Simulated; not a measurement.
# C2H9AlS at 3 levels of theory: results, times and hardware

C2H9AlS (SMILES [CH3][AlH2-][SH+]C) has 13 atoms, and is taken here as neutral and with spin multiplicity 1. A run at the CCSD(T)/def2-SVP level (109 basis functions) took 6.9 s, on 2 threads of an Arm Neoverse V1. Every run below took under ten seconds.

Neighbour distances include: Al–S 2.52 Å, C–S 1.81 Å, Al–C 1.98 Å, S–H 1.35 Å. Single points, run with an electronic-structure code. Hardware for each run: 2 threads of an Arm Neoverse V1.

| Method | Basis | Energy (hartree) | Correlation energy (hartree) | Wall time | Notes |
| --- | --- | --- | --- | --- | --- |
| MP2 | def2-TZVPP (272 functions) | −721.11712 | −0.64466 | 6.3 s | 12 frozen orbitals |
| CCSD(T) | def2-SVP (109 functions) | −720.75575 | −0.59602 | 6.9 s | 12 frozen orbitals |

No cost ratio is given, since the runs differ in settings.

Another geometry was used too. Neighbour distances include: Al–S 2.50 Å, C–S 1.82 Å, Al–C 2.00 Å, S–H 1.33 Å. Single point, computed with an electronic-structure code. Settings: def2-SVP (109 functions); no search from other starts. r²SCAN-D4 took 2.2 s on 2 threads of an Arm Neoverse V1. Result: energy −721.86796 hartree, HOMO–LUMO gap 5.94 eV.

The CCSD(T)/def2-SVP run was launched with `dft run input.yaml --threads 2 --pin off --max-ram 5220MiB --events-out events.jsonl --progress --plain --runs-dir runs`.

Each time is the wall time of a single run on a host shared with other jobs, which makes it rough. The program was a development build of December 2026, and later builds may differ in speed. Unless noted, its times include a search for a lower state from other starts. The results hold for the settings shown, and need not be converged.
